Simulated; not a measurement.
# CHCl2Si: results and run times by method

CHCl2Si (SMILES Cl[C+]=[SiH]Cl) has 5 atoms, and is taken here with a charge of +1 and with spin multiplicity 1. A run at the r²SCAN-D4/def2-SVP level (73 basis functions) took 2.2 s, on 1 thread of an Intel Xeon Platinum 8259CL (Cascade Lake). Every run below took under ten seconds.

Neighbour distances: Si–Cl 1.94 Å, C–Cl 1.59 Å, Si–C 1.81 Å, Si–H 1.45 Å. Single points, computed with an electronic-structure code. Each one ran with 1 thread of an Intel Xeon Platinum 8259CL (Cascade Lake).
- r²SCAN-D4 (def2-SVP, 73 functions; no search from other starts): 2.2 s; energy −1247.67956 hartree, HOMO–LUMO gap 0.77 eV
- HF (STO-3G, 33 functions): 0.33 s; energy −1232.37435 hartree

No ratio is drawn from the two times, since the runs differ in settings.

The r²SCAN-D4/def2-SVP run was launched with `dft run input.yaml --threads 1 --pin off --max-ram 2610MiB --events-out events.jsonl --progress --plain --runs-dir runs`.

Times are wall-clock times, each measured once on a host shared with other jobs, which makes it rough. The times of the program are those of a development build of December 2026. Unless noted, its times include a search for a lower state from other starts. The results hold for the settings shown, and need not be converged.
